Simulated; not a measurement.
# Timings for C2H5ClFNSi: RPBE and ωB97X

C2H5ClFNSi has 11 atoms, and is taken here with a charge of +1 and with spin multiplicity 2. A run at the ωB97X/def2-TZVPP level (278 basis functions) needed 2.0 min, on 4 threads of an Arm Neoverse V2. Every run below took under five minutes.

Neighbour distances include: C–Cl 1.78 Å, Si–C 1.91 Å, C–F 1.34 Å, C–N 1.24 Å. Single point with forces, run with an electronic-structure code. Settings: aug-cc-pVTZ (399 functions); unrestricted; no search from other starts. RPBE-D3(BJ) took 8.0 s on 4 threads of an Arm Neoverse V2. Result: energy −983.21801 hartree.

Another geometry was used too. Neighbour distances include: C–Cl 1.51 Å, Si–C 1.61 Å, C–F 1.53 Å, C–N 1.05 Å. The geometry need not be a minimum. Single point, run with an electronic-structure code. Settings: def2-TZVPP (278 functions); restricted open-shell. ωB97X took 2.0 min on 4 threads of an Arm Neoverse V2. Result: energy −982.92224 hartree.

The ωB97X/def2-TZVPP run was launched with `dft run in.yaml --threads 4 --pin off --events-out ev --progress --plain --max-ram 10444MiB`.

Times are wall-clock times, each measured once on a shared host, where other jobs can slow it. The times of the program are those of a development build of December 2026. Unless noted, its times include a search for a lower state from other starts. Results belong to these settings; their convergence is not shown here.
